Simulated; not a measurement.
RbMgPO4 at 2 levels of theory: results, times and hardware

The system is a periodic cell of composition RbMgPO4. A run at the r²SCAN level (28 atoms, 3×3×5 k mesh) took 2.2 min, on 1 thread of an AMD EPYC 9R14 (Zen 4).

Cell: 28 atoms, space group Pna2_1, edges of 8.797, 9.295 and 5.386 Å, angles of 90°, 15.73 Å³ per atom. Single points with forces, stress, populations and field gradients, run with an electronic-structure code. Settings: a 3×3×5 k mesh; no spin polarisation. Each run used 1 thread of an AMD EPYC 9R14 (Zen 4).

Method  Basis        Gap (eV)  Pressure (GPa)  Largest force (eV/Å)  Wall time  Notes
PBE     PAW, 420 eV  4.70      5.0             0.805                 70 s
r²SCAN  PAW, 500 eV  5.29      1.3             0.282                 2.2 min    also fields on a grid

No ratio is drawn from the two times, since the runs differ in settings.

The r²SCAN run was launched with:
    dft run input.yaml --threads 1 --pin off --max-ram 2560MiB --backend cpu --events-out ev --progress --plain --runs-dir out

Times are wall-clock times, each measured once on a host shared with other jobs, which makes it rough. The program was a development build of December 2026, and later builds may differ in speed. Gaps are read on the k mesh, which can miss the band edges. The results hold for the settings shown, and need not be converged.
